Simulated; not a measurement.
Timings for CH3HfNO4: LDA, CCSD(T) and more

CH3HfNO4 (SMILES O=C=[N][Hf]([OH])([OH])[OH]) has 10 atoms, and is taken here as neutral and with spin multiplicity 1. A run at the CCSD(T)/def2-TZVPP level (284 basis functions) finished in 6.5 s, on one NVIDIA H100 GPU and 2 threads of an AMD EPYC 7R13 (Zen 3). Every run below took under a minute.

Neighbour distances include: Hf–O 1.92 Å, Hf–N 2.06 Å, C–O 1.17 Å, C–N 1.20 Å. Single points, computed with an electronic-structure code. Settings: def2-TZVPP (284 functions); core potential.

Method     Energy (hartree)  Correlation energy (hartree)  HOMO–LUMO gap (eV)  Dipole (D)  Wall time  Hardware                                            Notes
LDA        −441.00842        –                             5.89                –           1.7 s      4 threads, Arm Neoverse V1
BLYP-D4    −443.98470        –                             5.68                –           3.4 s      4 threads, Arm Neoverse V1
B97M-V     −443.95103        –                             6.26                –           14 s       4 threads, Arm Neoverse V1
r²SCAN-D4  −443.87759        –                             6.52                4.51        7.5 s      4 threads, Arm Neoverse V1                          also forces
HSE06-D4   −443.58612        –                             7.23                –           4.9 s      4 threads, Arm Neoverse V1
PBE0-D4    −443.60538        –                             7.97                –           4.4 s      4 threads, Arm Neoverse V1
ωB97X-V    −443.88346        –                             11.91               –           13 s       4 threads, Arm Neoverse V1
PBE-QIDH   −443.46455        –                             –                   –           9.0 s      4 threads, Arm Neoverse V1                          6 frozen orbitals
MP2        −443.07747        −1.60551                      –                   –           5.5 s      4 threads, Arm Neoverse V1                          6 frozen orbitals
RPA@PBE    −443.76328        −2.39358                      –                   –           12 s       4 threads, Arm Neoverse V1                          6 frozen orbitals
CCSD(T)    −443.13530        −1.66334                      –                   –           6.5 s      1 × NVIDIA H100 + 2 threads, AMD EPYC 7R13 (Zen 3)  6 frozen orbitals

On like hardware and at like settings, PBE-QIDH took about 5.3 times as long as LDA, MP2 about 3.2 times and RPA@PBE about 7.1 times. No ratio to LDA is drawn for r²SCAN-D4 or CCSD(T), since the runs differ in hardware or settings. MP2 gives 97 % of the correlation energy of CCSD(T).

The CCSD(T) run was launched with:
    dft run in.yaml --threads 2 --pin off --events-out ev --progress --plain --max-ram 22528MiB --backend cuda --devices 0, --max-vram 18GiB

Times are wall-clock times, each measured once on a shared host, where other jobs can slow it. Other jobs may have used the GPU too. The times of the program are those of a development build of December 2026. Unless noted, its times include a search for a lower state from other starts. The results hold for the settings shown, and need not be converged.
